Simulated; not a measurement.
# How long does r²SCAN take for Ni16N2?

The system is a slab of composition Ni16N2. A run at the r²SCAN level (18 atoms, 7×7×1 k mesh) took 74 s, on one NVIDIA H100 GPU and 4 threads of an AMD EPYC 7R13 (Zen 3). Every run below took under five minutes.

Cell: 18 atoms, edges of 4.978, 4.978 and 22.597 Å, angles of 90°, 90° and 60°. Single points with forces, computed with an electronic-structure code. Settings: a 7×7×1 k mesh; spin-polarised. Hardware for each run: one NVIDIA H100 GPU and 4 threads of an AMD EPYC 7R13 (Zen 3).
- PBE (plane waves to 420 eV with PAW): 24 s; no gap, largest force 0.411 eV/Å, net moment 10.47 μB
- revPBE-D3(BJ) (plane waves to 420 eV with PAW): 29 s; no gap, largest force 0.349 eV/Å, net moment 10.58 μB
- r²SCAN (plane waves to 500 eV with PAW): 74 s; no gap, largest force 1.261 eV/Å, net moment 12.81 μB

No ratio to PBE is drawn for r²SCAN, since the runs differ in settings.

Each time is the wall time of a single run on a host shared with other jobs, which makes it rough. Other jobs may have used the GPU too. The times of the program are those of a development build of December 2026. Results belong to these settings; their convergence is not shown here.
